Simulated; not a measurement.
# Timings for Al5F3: PBE, PBE0 and more

Al5F3 has 8 atoms, and is taken here as neutral and with spin multiplicity 3, which need not be its ground state. A run at the PBE0-D4/def2-TZVP level (278 basis functions) finished in 16 s, on 4 threads of an Intel Xeon 6975P-C (Granite Rapids).

Neighbour distances: Al–Al 2.60 to 2.91 Å, Al–F 1.80 to 2.01 Å. Single points, computed with an electronic-structure code. Settings: def2-TZVP (278 functions); unrestricted; no search from other starts. Each run used 4 threads of an Intel Xeon 6975P-C (Granite Rapids).
- PBE-D4 (started from an earlier run): 4.8 s; energy −1511.11189 hartree
- revPBE-D4 (started from an earlier run): 5.5 s; energy −1511.70236 hartree
- PBE0-D4: 16 s; energy −1511.19735 hartree

No ratio to PBE-D4 is drawn for PBE0-D4, since the runs differ in settings.

The PBE0-D4 run was launched with `dft run in.yaml --threads 4 --pin off --events-out ev --progress --plain --max-ram 8704MiB`.

Each time is the wall time of a single run on a shared host, where other jobs can slow it. The times of the program are those of a development build of December 2026. The results hold for the settings shown, and need not be converged.
